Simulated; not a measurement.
# SbOBr: results and run times by method

The system is a crystal of composition SbOBr. A relaxation of cell and atoms at the r²SCAN+rVV10 level (6 atoms, 8×8×8 k mesh) took 99 s, on 2 threads of an AMD EPYC 7R13 (Zen 3). Every run below took under five minutes.

Starting cell: 6 atoms, space group R-3m, edges of 10.306 Å, angles of 21.7°, 21.90 Å³ per atom. Relaxation of cell and atoms, computed with an electronic-structure code. Settings: plane waves to 500 eV with PAW; an 8×8×8 k mesh; no spin polarisation. r²SCAN+rVV10 took 99 s on 2 threads of an AMD EPYC 7R13 (Zen 3). Result: relaxed volume 21.63 Å³/atom, gap 1.55 eV.

Starting cell: 6 atoms, space group R-3m, edges of 7.866 Å, angles of 33.1°, 21.50 Å³ per atom. Relaxation of cell and atoms, computed with an electronic-structure code. Settings: plane waves to 420 eV with PAW; a 6×6×6 k mesh; no spin polarisation. PBEsol took 64 s on 2 threads of an AMD EPYC 7R13 (Zen 3). Result: relaxed volume 21.90 Å³/atom, gap 1.62 eV.

The r²SCAN+rVV10 run was launched with `dft run input.yaml --threads 2 --pin off --max-ram 20275MiB --backend cpu --events-out ev --progress --plain --runs-dir out`.

Each time is the wall time of a single run on a shared host, where other jobs can slow it. The times of the program are those of a development build of December 2026. Gaps are read on the k mesh, which can miss the band edges. The results hold for the settings shown, and need not be converged.
